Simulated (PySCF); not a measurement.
C5H9NOS: results and run times by method

C5H9NOS (SMILES C=CC(=S)N(C)OC) has 17 atoms, and is taken here as neutral and with spin multiplicity 1. An NMR calculation at the PBE0/pcSseg-1 level (188 basis functions) finished in 27 s in PySCF, on 1 thread of an Arm Neoverse V1. Every run below took under a minute.

Neighbour distances include: C–S 1.65 Å, N–O 1.39 Å, C–O 1.42 Å, C–N 1.35 to 1.44 Å. NMR calculation, run with PySCF 2.14.0 (with in-house routines). Settings: pcSseg-1 (188 functions); density fitting; continuum solvent, acetonitrile. PBE0 took 27 s on 1 thread of an Arm Neoverse V1. Result: mean C shielding 70.4 ppm, mean H shielding 26.74 ppm, HOMO–LUMO gap 4.54 eV.

Neighbour distances include: C–S 1.65 Å, N–O 1.39 Å, C–O 1.42 Å, C–N 1.35 to 1.44 Å. NMR calculation, run with PySCF 2.14.0 (with in-house routines). Settings: pcSseg-1 (188 functions); density fitting; continuum solvent, tetrahydrofuran. PBE took 56 s on 1 thread of an Intel Xeon Platinum 8259CL (Cascade Lake). Result: mean C shielding 69.0 ppm, mean H shielding 26.70 ppm, HOMO–LUMO gap 2.47 eV.

Each time is the wall time of a single run on a host shared with other jobs, which makes it rough. Results belong to these settings; their convergence is not shown here.
